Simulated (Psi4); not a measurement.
# Timings for C4H8Cl2: PBE, MP2 and more

C4H8Cl2 (SMILES CCC(Cl)CCl) has 14 atoms, and is taken here as neutral and with spin multiplicity 3, which need not be its ground state. A run at the MP2/6-31G* level (108 basis functions) finished in 43 s in Psi4, on 1 thread of an Intel Xeon Platinum 8259CL (Cascade Lake).

Neighbour distances: C–Cl 1.78 to 1.80 Å, C–C 1.51 to 1.52 Å, C–H 1.09 Å. Single points, run with Psi4 1.11. Settings: 6-31G* (108 functions); unrestricted.

| Method | Energy (hartree) | Correlation energy (hartree) | Dipole (D) | Wall time | Hardware | Notes |
| --- | --- | --- | --- | --- | --- | --- |
| PBE | −1076.77801 | – | 0.78 | 2.0 min | 1 thread, Intel Xeon Platinum 8259CL (Cascade Lake) |  |
| r²SCAN | −1077.21114 | – | 0.79 | 3.2 min | 1 thread, Intel Xeon Platinum 8581C (Emerald Rapids) | also forces |
| HF | −1074.78107 | – | 0.67 | 43 s | 1 thread, Intel Xeon Platinum 8259CL (Cascade Lake) | also forces |
| PBE0 | −1076.86464 | – | 1.29 | 1.9 min | 1 thread, Intel Xeon 6975P-C (Granite Rapids) | also forces |
| ωB97M-V | −1077.19929 | – | 0.76 | 19 min | 1 thread, Intel Xeon 6975P-C (Granite Rapids) |  |
| ωB97X | −1077.28966 | – | 0.75 | 2.3 min | 1 thread, Intel Xeon 6975P-C (Granite Rapids) |  |
| B2PLYP | −1076.84750 | – | – | 2.4 min | 1 thread, Intel Xeon at 2.6 GHz (Ice Lake) | 14 frozen orbitals; density fitting for correlation |
| MP2 | −1075.60508 | −0.82401 | – | 43 s | 1 thread, Intel Xeon Platinum 8259CL (Cascade Lake) | 14 frozen orbitals |

No ratio to PBE is drawn for the higher levels, since the runs differ in hardware or settings.

The MP2 run was launched with `python run.py`.

Times are wall-clock times, each measured once on a host shared with other jobs, which makes it rough. Results belong to these settings; their convergence is not shown here.
